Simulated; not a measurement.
# What PBEsol and HSE06 cost for Si95C96

The system is a supercell of composition Si95C96 with a charge of −1 per cell. A run at the HSE06 level (191 atoms, 1×1×1 shifted k mesh) needed 4.1 min, on one NVIDIA GB300 GPU and 8 threads of an Arm Neoverse V2. Every run below took under five minutes.

Cell: 191 atoms, edges of 12.312, 15.994 and 10.076 Å, angles of 90°, 10.39 Å³ per atom. Single point with forces, populations and analysis of states, computed with an electronic-structure code. Settings: plane waves to 420 eV with PAW; a 1×1×1 shifted k mesh; spin-polarised; symmetry off. HSE06 took 4.1 min on one NVIDIA GB300 GPU and 8 threads of an Arm Neoverse V2. Result: largest force 0.109 eV/Å.

At one k point in this cell, the results of HSE06 may be off.

Starting cell: 191 atoms, edges of 12.312, 15.994 and 10.076 Å, angles of 90°, 10.39 Å³ per atom. Its atoms' positions may differ from those above. Relaxation of the atoms, computed with an electronic-structure code. Further output: populations. Settings: plane waves to 420 eV with PAW; a 1×1×1 shifted k mesh; spin-polarised; symmetry off. PBEsol took 19 s on one NVIDIA GB300 GPU and 8 threads of an Arm Neoverse V2. Result: gap 0.76 eV, net moment 3.00 μB.

The HSE06 run was launched with `dft run in.yaml --threads 8 --pin off --max-ram 118750MiB --runs-dir r --events-out ev --progress --plain --backend cuda --devices 0,`.

Each time is the wall time of a single run on a host shared with other jobs, which makes it rough. Other jobs may have used the GPU too. The times of the program are those of a development build of December 2026. With spin, its times can include a search for a lower state. Gaps lie between the cell's highest filled and lowest empty level on the k mesh. The results hold for the settings shown, and need not be converged.
